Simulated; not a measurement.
# PaCl4: results and run times by method

The system is a crystal of composition PaCl4. A run at the r²SCAN-D3(BJ)-ATM level (10 atoms, 5×5×5 k mesh) needed 1.7 min, on 4 threads of an Arm Neoverse V1.

Cell: 10 atoms, space group I4_1/amd, edges of 7.006 Å, angles of 106.6°, 106.6° and 115.5°, 26.25 Å³ per atom. Single points with forces and stress, computed with an electronic-structure code. Settings: a 5×5×5 k mesh; no spin polarisation. Each one ran with 4 threads of an Arm Neoverse V1.

| Method | Basis | Gap (eV) | Pressure (GPa) | Largest force (eV/Å) | Wall time | Notes |
| --- | --- | --- | --- | --- | --- | --- |
| PBE | PAW, 420 eV | none | 1.3 | 0.240 | 5.8 s |  |
| r²SCAN-D3(BJ)-ATM | PAW (another set), 900 eV | none | 0.1 | 0.221 | 1.7 min | also fields on a grid |

No cost ratio is given, since the runs differ in settings.

The starting cell is the same as above. Relaxation of cell and atoms, run with an electronic-structure code. Settings: plane waves to 730 eV with PAW (another set); a 5×5×5 k mesh; no spin polarisation. r²SCAN-D3(BJ) took 3.4 min on 4 threads of an Arm Neoverse V1. Result: relaxed volume 26.20 Å³/atom, no gap.

The r²SCAN-D3(BJ)-ATM run was launched with `dft run input.yaml --threads 4 --pin off --max-ram 10240MiB --backend cpu --events-out ev --progress --plain --runs-dir out`.

Times are wall-clock times, each measured once on a host shared with other jobs, which makes it rough. The program was a development build of December 2026, and later builds may differ in speed. Some runs may not have reached the lowest state. The results hold for the settings shown, and need not be converged.
